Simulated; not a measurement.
# What PBE and r²SCAN cost for TiSO5

The system is a periodic cell of composition TiSO5. A run at the r²SCAN level (28 atoms, 2×5×4 k mesh) took 89 s, on 1 thread of an Intel Xeon 6975P-C (Granite Rapids). Every run below took under five minutes.

Starting cell: 28 atoms, space group Pnma, edges of 10.953, 5.152 and 6.426 Å, angles of 90°, 12.95 Å³ per atom. Relaxation of the atoms, run with an electronic-structure code. Further output: populations and field gradients. Settings: plane waves to 420 eV with PAW; a 2×5×4 k mesh; no spin polarisation. PBE took 3.4 min on 1 thread of an Intel Xeon 6975P-C (Granite Rapids). Result: gap 2.32 eV.

Cell: 28 atoms, space group Pnma, edges of 10.953, 5.152 and 6.426 Å, angles of 90°, 12.95 Å³ per atom. Single point with forces, stress, populations, fields on a grid and field gradients, run with an electronic-structure code. Settings: plane waves to 500 eV with PAW; a 2×5×4 k mesh; no spin polarisation. r²SCAN took 89 s on 1 thread of an Intel Xeon 6975P-C (Granite Rapids). Result: gap 2.67 eV, pressure 3.6 GPa, largest force 0.645 eV/Å.

The forces show that the atoms are well away from equilibrium.

The r²SCAN run was launched with `dft run input.yaml --threads 1 --pin off --max-ram 3072MiB --backend cpu --events-out ev --progress --plain --runs-dir out`.

Times are wall-clock times, each measured once on a shared host, where other jobs can slow it. The program was a development build of December 2026, and later builds may differ in speed. Gaps are read on the k mesh, which can miss the band edges. The results hold for the settings shown, and need not be converged.
